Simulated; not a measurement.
# How long does CCSD(T) take for C2H2FK?

C2H2FK has 6 atoms, and is taken here as neutral and with spin multiplicity 1. A run at the CCSD(T)/def2-TZVPP level (154 basis functions) needed 2.4 min, on 1 thread of an AMD EPYC (Zen 3).

Neighbour distances include: K–F 2.17 Å, K–C 2.98 Å, C–C 1.21 Å, K–H 2.64 Å. Single points, run with an electronic-structure code. Hardware for each run: 1 thread of an AMD EPYC (Zen 3).
- PBE0 (def2-TZVPD, 168 functions; also forces): 17 s; energy −776.86753 hartree, HOMO–LUMO gap 6.41 eV, dipole 7.80 D
- CCSD(T) (def2-TZVPP, 154 functions; 8 frozen orbitals): 2.4 min; energy −776.33065 hartree, correlation energy −0.79306 hartree

No cost ratio is given, since the runs differ in settings.

The CCSD(T)/def2-TZVPP run was launched with `dft run input.yaml --threads 1 --pin off --max-ram 2610MiB --events-out events.jsonl --progress --plain --runs-dir runs`.

Each time is the wall time of a single run on a shared host, where other jobs can slow it. The program was a development build of December 2026, and later builds may differ in speed. Unless noted, its times include a search for a lower state from other starts. Results belong to these settings; their convergence is not shown here.
